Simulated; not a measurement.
# Timings for GaGeHOCl2: HF and r²SCAN

GaGeHOCl2 has 6 atoms, and is taken here as neutral and with spin multiplicity 1. A run at the r²SCAN-D4/def2-SVP level (119 basis functions) finished in 1.6 s, on 2 threads of an Intel Xeon 6975P-C (Granite Rapids). Every run below took under ten seconds.

Neighbour distances: Ge–Cl 2.23 Å, Ga–Cl 2.15 Å, Ge–O 1.75 Å, O–H 0.96 Å. No bond of normal length joins GeHOCl and GaCl, which come within 2.94 Å. Single points, computed with an electronic-structure code. Each run used 2 threads of an Intel Xeon 6975P-C (Granite Rapids).
- r²SCAN-D4 (def2-SVP, 119 functions; no search from other starts): 1.6 s; energy −4997.25798 hartree, HOMO–LUMO gap 3.08 eV
- HF (STO-3G, 60 functions): 1.2 s; energy −4936.29565 hartree

No ratio is drawn from the two times, since the runs differ in settings.

The r²SCAN-D4/def2-SVP run was launched with `dft run input.yaml --threads 2 --pin off --max-ram 4350MiB --events-out events.jsonl --progress --plain --runs-dir runs`.

Times are wall-clock times, each measured once on a shared host, where other jobs can slow it. The program was a development build of December 2026, and later builds may differ in speed. Unless noted, its times include a search for a lower state from other starts. Results belong to these settings; their convergence is not shown here.
